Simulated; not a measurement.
# Timings for Si2PH6: HF and r²SCAN

Si2PH6 (SMILES [SiH2]=[SiH][PH3+]) has 9 atoms, and is taken here with a charge of +1 and with spin multiplicity 1. A run at the r²SCAN-D4/def2-SVP level (84 basis functions) finished in 3.9 s, on 1 thread of an Intel Xeon at 2.5 GHz (Skylake/Cascade Lake). Every run below took under ten seconds.

Neighbour distances: Si–P 2.39 Å, Si–Si 2.33 Å, P–H 1.38 to 1.39 Å, Si–H 1.47 to 1.51 Å. Single points, run with an electronic-structure code. Each run used 1 thread of an Intel Xeon at 2.5 GHz (Skylake/Cascade Lake).
- r²SCAN-D4 (def2-SVP, 84 functions; no search from other starts): 3.9 s; energy −923.20787 hartree, HOMO–LUMO gap 1.88 eV
- HF (STO-3G, 33 functions): 0.52 s; energy −911.36442 hartree

No ratio is drawn from the two times, since the runs differ in settings.

The r²SCAN-D4/def2-SVP run was launched with `dft run input.yaml --threads 1 --pin off --max-ram 2610MiB --events-out events.jsonl --progress --plain --runs-dir runs`.

Times are wall-clock times, each measured once on a host shared with other jobs, which makes it rough. The program was a development build of December 2026, and later builds may differ in speed. Unless noted, its times include a search for a lower state from other starts. The results hold for the settings shown, and need not be converged.
